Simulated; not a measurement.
The cost of calculations on AlSi2H5

AlSi2H5 (SMILES [SiH2-][Al+][SiH3]) has 8 atoms, and is taken here as neutral and with spin multiplicity 1. A run at the r²SCAN-D4/def2-SVP level (79 basis functions) finished in 3.9 s, on 1 thread of an Intel Xeon at 2.5 GHz (Skylake/Cascade Lake). Every run below took under ten seconds.

Neighbour distances: Al–Si 2.34 to 2.43 Å, Si–H 1.48 to 1.54 Å. Single points, computed with an electronic-structure code. Each one ran with 1 thread of an Intel Xeon at 2.5 GHz (Skylake/Cascade Lake).

Method     Basis                    Energy (hartree)  Wall time  Notes
r²SCAN-D4  def2-SVP (79 functions)  −823.97556        3.9 s      no search from other starts
HF         STO-3G (32 functions)    −812.97555        0.45 s

No cost ratio is given, since the runs differ in settings.

The r²SCAN-D4/def2-SVP run was launched with:
    dft run input.yaml --threads 1 --pin off --max-ram 2610MiB --events-out events.jsonl --progress --plain --runs-dir runs

Each time is the wall time of a single run on a host shared with other jobs, which makes it rough. The program was a development build of December 2026, and later builds may differ in speed. Unless noted, its times include a search for a lower state from other starts. The results hold for the settings shown, and need not be converged.
